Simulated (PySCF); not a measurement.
# What TPSS and PBE0 cost for C7H10F6

C7H10F6 (SMILES CCC(F)(F)C(F)(F)CC(C)(F)F) has 23 atoms, and is taken here as neutral and with spin multiplicity 1. An NMR calculation at the PBE0/pcSseg-1 level (271 basis functions) finished in 67 s in PySCF, on 1 thread of an Arm Neoverse V1.

Neighbour distances: C–F 1.35 to 1.37 Å, C–C 1.51 to 1.56 Å, C–H 1.09 Å. NMR calculation, computed with PySCF 2.14.0 (with in-house routines). Settings: pcSseg-1 (271 functions); density fitting. PBE0 took 67 s on 1 thread of an Arm Neoverse V1. Result: mean C shielding 117.1 ppm, mean H shielding 29.73 ppm, HOMO–LUMO gap 10.61 eV.

The geometry is the same as above. Single point, run with PySCF 2.14.0 (with in-house routines). Settings: pcseg-1 (232 functions); density fitting. TPSS took 62 s on 1 thread of an Arm Neoverse V1. Result: energy −871.76287 hartree, HOMO–LUMO gap 8.33 eV, dipole 2.51 D.

Times are wall-clock times, each measured once on a shared host, where other jobs can slow it. Results belong to these settings; their convergence is not shown here.
